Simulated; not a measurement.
Timings for Pt3Pd: PBE, PBE0 and more

Pt3Pd has 4 atoms, and is taken here with a charge of −1 and with spin multiplicity 2. A run at the PBE0-D4/def2-TZVPD level (169 basis functions) needed 19 s, on 4 threads of an AMD EPYC 7B13 (Zen 3), building on an earlier run. Every run below took under five minutes.

Neighbour distances: Pt–Pt 2.45 to 2.52 Å, Pt–Pd 2.63 Å. Single points, computed with an electronic-structure code. Settings: unrestricted; core potential. Each one ran with 4 threads of an AMD EPYC 7B13 (Zen 3).

Method            Basis                       Energy (hartree)  Wall time  Notes
PBE-D4            def2-TZVPD (169 functions)  −486.22642        8.5 s      no search from other starts; started from an earlier run
r²SCAN-D4         def2-TZVPD (169 functions)  −486.24275        12 s       no search from other starts; started from an earlier run
HSE06-D3(BJ)-ATM  def2-mTZVP (141 functions)  −485.94278        2.1 min    also forces
PBE0-D4           def2-TZVPD (169 functions)  −485.98264        19 s       no search from other starts; started from an earlier run

No ratio to PBE-D4/def2-TZVPD is drawn for r²SCAN-D4/def2-TZVPD, HSE06-D3(BJ)-ATM/def2-mTZVP or PBE0-D4/def2-TZVPD, because of different settings or a start from an earlier run. ⟨S²⟩ of the unrestricted determinant reaches 1.75, against 0.75 for a pure spin state.

The PBE0-D4/def2-TZVPD run was launched with:
    dft run in.yaml --threads 4 --pin off --events-out ev --progress --plain --max-ram 3916MiB

Times are wall-clock times, each measured once on a host shared with other jobs, which makes it rough. The times of the program are those of a development build of December 2026. Unless noted, its times include a search for a lower state from other starts. The results hold for the settings shown, and need not be converged.
